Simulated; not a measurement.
# MgIr4C3: results and run times by method

The system is a crystal of composition MgIr4C3. A run at the r²SCAN level (8 atoms, 12×12×4 k mesh) took 36 s, on 1 thread of an Intel Xeon Platinum 8488C (Sapphire Rapids). Every run below took under a minute.

Cell: 8 atoms, space group P-6m2, edges of 3.027, 3.027 and 12.532 Å, angles of 90°, 90° and 120°, 12.43 Å³ per atom. Single points with forces and stress, computed with an electronic-structure code. Settings: no spin polarisation. Each one ran with 1 thread of an Intel Xeon Platinum 8488C (Sapphire Rapids).

| Method | Basis | k mesh | Gap (eV) | Pressure (GPa) | Largest force (eV/Å) | Wall time |
| --- | --- | --- | --- | --- | --- | --- |
| PBE | PAW, 420 eV | 12×12×2 | none | 0.0 | 0.024 | 11 s |
| r²SCAN | PAW, 500 eV | 12×12×4 | none | −3.9 | 0.302 | 36 s |

No ratio is drawn from the two times, since the runs differ in settings.

The r²SCAN run was launched with `dft run input.yaml --threads 1 --pin off --max-ram 2560MiB --backend cpu --events-out ev --progress --plain --runs-dir out`.

Times are wall-clock times, each measured once on a shared host, where other jobs can slow it. The program was a development build of December 2026, and later builds may differ in speed. The results hold for the settings shown, and need not be converged.
